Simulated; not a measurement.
C2H5NOSe at 11 levels of theory: results, times and hardware

C2H5NOSe (SMILES NC(=O)C[SeH]) has 10 atoms, and is taken here as neutral and with spin multiplicity 1. A run at the CCSD(T)/def2-TZVPP level (242 basis functions) finished in 4.0 min, on 4 threads of an Arm Neoverse V1.

Neighbour distances include: C–Se 1.95 Å, C–O 1.21 Å, C–N 1.35 Å, C–C 1.52 Å. Single points, computed with an electronic-structure code. Hardware for each run: 4 threads of an Arm Neoverse V1.

Method        Basis                       Energy (hartree)  Correlation energy (hartree)  HOMO–LUMO gap (eV)  Dipole (D)  Wall time  Notes
BLYP-D4       def2-TZVPP (242 functions)  −2610.84600       –                             4.47                –           2.4 s
revPBE-D4     def2-TZVPP (242 functions)  −2610.62179       –                             4.54                –           2.3 s
B97M-V        def2-TZVPP (242 functions)  −2610.38664       –                             5.13                –           11 s
r²SCAN-D4     def2-TZVPP (242 functions)  −2610.73400       –                             5.08                2.58        6.0 s      also forces
CAM-B3LYP-D4  def2-TZVPP (242 functions)  −2610.89411       –                             9.06                –           3.9 s
HSE06-D4      def2-TZVPP (242 functions)  −2610.33407       –                             5.96                –           3.7 s
PBE0-D4       def2-TZVPP (242 functions)  −2610.34210       –                             6.74                –           3.4 s
B2PLYP        def2-TZVPP (242 functions)  −2610.31448       –                             –                   –           6.5 s      13 frozen orbitals
MP2           def2-QZVPP (467 functions)  −2609.36282       −1.40194                      –                   –           27 s       13 frozen orbitals
RPA@PBE       def2-TZVPP (242 functions)  −2609.46368       −1.62525                      –                   –           7.0 s      13 frozen orbitals
CCSD(T)       def2-TZVPP (242 functions)  −2609.01500       −1.11093                      –                   –           4.0 min    13 frozen orbitals

With matching settings and hardware, B2PLYP/def2-TZVPP took about 2.8 times as long as BLYP-D4/def2-TZVPP, RPA@PBE/def2-TZVPP about 3.0 times and CCSD(T)/def2-TZVPP about 100 times. No ratio to BLYP-D4/def2-TZVPP is drawn for r²SCAN-D4/def2-TZVPP or MP2/def2-QZVPP, since the runs differ in settings.

The CCSD(T)/def2-TZVPP run was launched with:
    dft run in.yaml --threads 4 --pin off --events-out ev --progress --plain --max-ram 10444MiB

Each time is the wall time of a single run on a shared host, where other jobs can slow it. The times of the program are those of a development build of December 2026. Unless noted, its times include a search for a lower state from other starts. The results hold for the settings shown, and need not be converged.
